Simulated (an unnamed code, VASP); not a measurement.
GaAl3N4 at 4 levels of theory: results, times and hardware

The system is a crystal of composition GaAl3N4. A run at the HSE06 level (8 atoms, 6×2×4 k mesh) finished in 53 s in the unnamed code, on 4 threads of an Arm Neoverse V2.

Cell: 8 atoms, space group Pmm2, edges of 3.113, 6.226 and 4.399 Å, angles of 90°, 10.66 Å³ per atom. Single points with forces, stress and bands on a path, computed with the unnamed code. Settings: no spin polarisation. Hardware for each run: 4 threads of an Arm Neoverse V2.

Method  Basis        k mesh  Gap (eV)  Pressure (GPa)  Largest force (eV/Å)  Wall time  Notes
PBE     PAW, 420 eV  8×4×6   3.23      5.0             0.096                 8.3 s      also fields on a grid
r²SCAN  PAW, 500 eV  8×4×6   3.78      0.0             0.002                 11 s
HSE06   PAW, 420 eV  6×2×4   4.40      −0.5            0.031                 53 s
PBE0    PAW, 420 eV  6×2×4   5.13      −0.6            0.033                 53 s       also fields on a grid

No ratio to PBE is drawn for r²SCAN, HSE06 or PBE0, since the runs differ in settings.

Starting cell: 8 atoms, space group Pmm2, edges of 3.140, 6.279 and 4.436 Å, angles of 90°, 10.93 Å³ per atom. Relaxation of cell and atoms, computed with VASP 6.6.1. Settings: plane waves to 660 eV with PAW (Al, Ga_d, N); an 8×4×6 k mesh; no spin polarisation. r²SCAN result: relaxed volume 10.66 Å³/atom, gap 3.77 eV.

The HSE06 run was launched with:
    dft run input.yaml --threads 4 --pin off --max-ram 6451MiB --backend cpu --events-out ev --progress --plain --runs-dir out

Times are wall-clock times, each measured once on a host shared with other jobs, which makes it rough. The unnamed code was a development build of December 2026, and later builds may differ in speed. Gaps are read on the k mesh, which can miss the band edges. Results belong to these settings; their convergence is not shown here.
